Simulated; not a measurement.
Timings for Ta2Te4: PBE, PBE0 and more

Ta2Te4 has 6 atoms, and is taken here with a charge of −1 and with spin multiplicity 2. A run at the PBE0-D4/def2-SVP level (168 basis functions) finished in 28 s, on 4 threads of an Arm Neoverse V1. Every run below took under five minutes.

Neighbour distances: Ta–Ta 2.45 Å, Ta–Te 2.62 to 2.82 Å, Te–Te 2.74 Å. Single points, run with an electronic-structure code. Settings: def2-SVP (168 functions); unrestricted; no search from other starts; core potential. Each one ran with 4 threads of an Arm Neoverse V1.

Method     Energy (hartree)  Wall time  Notes
PBE-D4     −1186.41202       13 s       started from an earlier run
r²SCAN-D4  −1186.82494       83 s       started from an earlier run
PBE0-D4    −1186.37164       28 s

No ratio to PBE-D4 is drawn for r²SCAN-D4 or PBE0-D4, because of different settings or a start from an earlier run.

The PBE0-D4 run was launched with:
    dft run in.yaml --threads 4 --pin off --events-out ev --progress --plain --max-ram 4787MiB

Each time is the wall time of a single run on a host shared with other jobs, which makes it rough. The times of the program are those of a development build of December 2026. The results hold for the settings shown, and need not be converged.
